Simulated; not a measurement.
# The cost of calculations on PtF2

PtF2 has 3 atoms, and is taken here as neutral and with spin multiplicity 5, which need not be its ground state. A run at the CCSD(T)/def2-TZVPP level (118 basis functions) took 14 s, on 4 threads of an Intel Xeon Platinum 8559C (Emerald Rapids), building on an earlier run. Every run below took under a minute.

Neighbour distances: Pt–F 1.97 Å. Single points, computed with an electronic-structure code. Settings: unrestricted; core potential; started from an earlier run. Hardware for each run: 4 threads of an Intel Xeon Platinum 8559C (Emerald Rapids).

| Method | Basis | Energy (hartree) | Correlation energy (hartree) | Wall time | Notes |
| --- | --- | --- | --- | --- | --- |
| LDA | def2-TZVP (102 functions) | −317.51923 | – | 0.65 s | no search from other starts |
| PBE-D4 | def2-TZVP (102 functions) | −318.82961 | – | 0.85 s | no search from other starts |
| r²SCAN-D4 | def2-TZVP (102 functions) | −318.94085 | – | 2.9 s | no search from other starts |
| HF | def2-TZVP (102 functions) | −317.25012 | – | 2.0 s | no search from other starts |
| PBE0-D4 | def2-TZVP (102 functions) | −318.74779 | – | 3.4 s |  |
| r²SCANh-D4 | def2-TZVP (102 functions) | −318.89439 | – | 3.2 s | no search from other starts |
| ωB97X-V | def2-TZVP (102 functions) | −318.82416 | – | 7.5 s | no search from other starts |
| MP2 | def2-TZVP (102 functions) | −318.11789 | −0.86777 | 1.6 s | 2 frozen orbitals; no search from other starts |
| RPA@PBE | def2-TZVP (102 functions) | −318.47782 | −1.35111 | 1.2 s | 2 frozen orbitals; no search from other starts |
| CCSD(T) | def2-TZVPP (118 functions) | −318.29806 | −1.04259 | 14 s | 2 frozen orbitals; no search from other starts |

No ratio to PBE-D4/def2-TZVP is drawn for the higher levels, because of different settings or a start from an earlier run.

The CCSD(T)/def2-TZVPP run was launched with `dft run in.yaml --threads 4 --pin off --events-out ev --progress --plain --max-ram 3916MiB`.

Times are wall-clock times, each measured once on a shared host, where other jobs can slow it. The times of the program are those of a development build of December 2026. Unless noted, its times include a search for a lower state from other starts. The results hold for the settings shown, and need not be converged.
